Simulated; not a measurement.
The cost of calculations on NbH3SO3

NbH3SO3 has 8 atoms, and is taken here with a charge of +1 and with spin multiplicity 2. A run at the PBE0-D4/def2-TZVP level (188 basis functions) finished in 6.0 s, on 4 threads of an AMD EPYC 9R45 (Zen 5), building on an earlier run. Every run below took under a minute.

Neighbour distances: Nb–S 2.15 Å, Nb–O 1.88 Å, O–H 0.96 Å. Single points, run with an electronic-structure code. Settings: def2-TZVP (188 functions); unrestricted; no search from other starts; core potential; started from an earlier run. Each one ran with 4 threads of an AMD EPYC 9R45 (Zen 5).

Method     Energy (hartree)  Wall time
PBE-D4     −682.27880        9.5 s
r²SCAN-D4  −682.54779        18 s
PBE0-D4    −682.24947        6.0 s

No ratio to PBE-D4 is drawn for r²SCAN-D4 or PBE0-D4, because of a start from an earlier run.

The PBE0-D4 run was launched with:
    dft run in.yaml --threads 4 --pin off --events-out ev --progress --plain --max-ram 3916MiB

Times are wall-clock times, each measured once on a host shared with other jobs, which makes it rough. The times of the program are those of a development build of December 2026. Results belong to these settings; their convergence is not shown here.
